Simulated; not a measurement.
# The cost of calculations on C12H6N4S6

C12H6N4S6 (SMILES Sc1cnc(-c2cnc(-c3cnc(-c4cnc(S)s4)s3)s2)s1) has 28 atoms, and is taken here as neutral and with spin multiplicity 3, which need not be its ground state. A run at the PBE0-D4/def2-TZVP level (754 basis functions) needed 14 s, on one NVIDIA H100 GPU and 2 threads of an AMD EPYC 7R13 (Zen 3). Every run below took under a minute.

Neighbour distances include: C–S 1.74 to 1.78 Å, C–N 1.32 to 1.36 Å, C–C 1.39 to 1.44 Å, S–H 1.36 Å. Single points, run with an electronic-structure code. Settings: def2-TZVP (754 functions); unrestricted; no search from other starts; density fitting. Each run used one NVIDIA H100 GPU and 2 threads of an AMD EPYC 7R13 (Zen 3).

| Method | Energy (hartree) | Wall time | Notes |
| --- | --- | --- | --- |
| PBE-D4 | −3067.56695 | 9.5 s | started from an earlier run |
| PBE0-D4 | −3067.73192 | 14 s |  |

No ratio is drawn from the two times, since the runs differ in settings.

The PBE0-D4 run was launched with `dft run in.yaml --threads 2 --pin off --events-out ev --progress --plain --max-ram 20480MiB --backend cuda --devices 0, --max-vram 18GiB`.

Each time is the wall time of a single run on a shared host, where other jobs can slow it. Other jobs may have used the GPU too. The program was a development build of December 2026, and later builds may differ in speed. The results hold for the settings shown, and need not be converged.
